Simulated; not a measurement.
# How long does PBE0 take for C5H2N4?

C5H2N4 (SMILES N#Cc1nc[nH]c1C#N) has 11 atoms, and is taken here as neutral and with spin multiplicity 3, which need not be its ground state. A run at the PBE0/def2-SVPD level (196 basis functions) needed 9.3 s, on 2 threads of an Intel Xeon Platinum 8488C (Sapphire Rapids). Every run below took under ten seconds.

Neighbour distances: C–N 1.16 to 1.38 Å, C–C 1.40 to 1.43 Å, N–H 1.01 Å, C–H 1.09 Å. Single point, run with an electronic-structure code. Settings: def2-SVPD (196 functions); unrestricted. PBE0 took 9.3 s on 2 threads of an Intel Xeon Platinum 8488C (Sapphire Rapids). Result: energy −409.82115 hartree.

Another geometry was used too. Neighbour distances: C–N 1.15 to 1.37 Å, C–C 1.39 to 1.41 Å, N–H 1.01 Å, C–H 1.07 Å. Single point, run with an electronic-structure code. Settings: def2-SVP (136 functions); unrestricted; no search from other starts. r²SCAN-D4 took 4.2 s on 2 threads of an Intel Xeon Platinum 8488C (Sapphire Rapids). Result: energy −410.04373 hartree.

The PBE0/def2-SVPD run was launched with `dft run input.yaml --threads 2 --pin off --max-ram 5220MiB --events-out events.jsonl --progress --plain --runs-dir runs`.

Times are wall-clock times, each measured once on a host shared with other jobs, which makes it rough. The program was a development build of December 2026, and later builds may differ in speed. Unless noted, its times include a search for a lower state from other starts. Results belong to these settings; their convergence is not shown here.
